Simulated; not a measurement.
# How long does CCSD(T) take for TaH5O5?

TaH5O5 (SMILES [OH][Ta]([OH])([OH])([OH])[OH]) has 11 atoms, and is taken here as neutral and with spin multiplicity 1. A run at the CCSD(T)/def2-TZVPP level (281 basis functions) took 12 s, on one NVIDIA H100 GPU and 2 threads of an AMD EPYC 7R13 (Zen 3). Every run below took under a minute.

Neighbour distances: Ta–O 1.89 to 1.94 Å, O–H 0.95 to 0.96 Å. Single points, run with an electronic-structure code. Settings: core potential. Each one ran with one NVIDIA H100 GPU and 2 threads of an AMD EPYC 7R13 (Zen 3).

| Method | Basis | Energy (hartree) | Correlation energy (hartree) | HOMO–LUMO gap (eV) | Dipole (D) | Wall time | Notes |
| --- | --- | --- | --- | --- | --- | --- | --- |
| LDA | def2-TZVPP (281 functions) | −433.82016 | – | 5.33 | – | 2.2 s |  |
| revPBE-D4 | def2-TZVPP (281 functions) | −436.56508 | – | 5.37 | – | 1.9 s |  |
| B97M-V | def2-TZVPP (281 functions) | −436.49934 | – | 6.05 | – | 4.3 s |  |
| r²SCAN-D4 | def2-TZVPP (281 functions) | −436.47002 | – | 5.93 | 3.47 | 3.6 s | also forces |
| HSE06-D4 | def2-TZVPP (281 functions) | −436.18047 | – | 7.13 | – | 2.4 s |  |
| PBE0-D4 | def2-TZVPP (281 functions) | −436.19862 | – | 7.92 | – | 3.3 s |  |
| r²SCANh-D4 | def2-TZVPP (281 functions) | −436.41960 | – | 6.89 | – | 2.4 s |  |
| PBE-QIDH | def2-TZVPP (281 functions) | −436.05640 | – | – | – | 3.7 s | 5 frozen orbitals |
| MP2 | def2-QZVPP (516 functions) | −435.86247 | −1.77580 | – | – | 2.8 s | 5 frozen orbitals |
| RPA@PBE | def2-TZVPP (281 functions) | −436.38201 | −2.41995 | – | – | 3.6 s | 5 frozen orbitals |
| CCSD(T) | def2-TZVPP (281 functions) | −435.74712 | −1.67894 | – | – | 12 s | 5 frozen orbitals |

No ratio to LDA/def2-TZVPP is drawn for the higher levels, because of different settings or a GPU on a shared host.

The CCSD(T)/def2-TZVPP run was launched with `dft run in.yaml --threads 2 --pin off --events-out ev --progress --plain --max-ram 31744MiB --backend cuda --devices 0, --max-vram 18GiB`.

Times are wall-clock times, each measured once on a host shared with other jobs, which makes it rough. Other jobs may have used the GPU too. The times of the program are those of a development build of December 2026. Unless noted, its times include a search for a lower state from other starts. The results hold for the settings shown, and need not be converged.
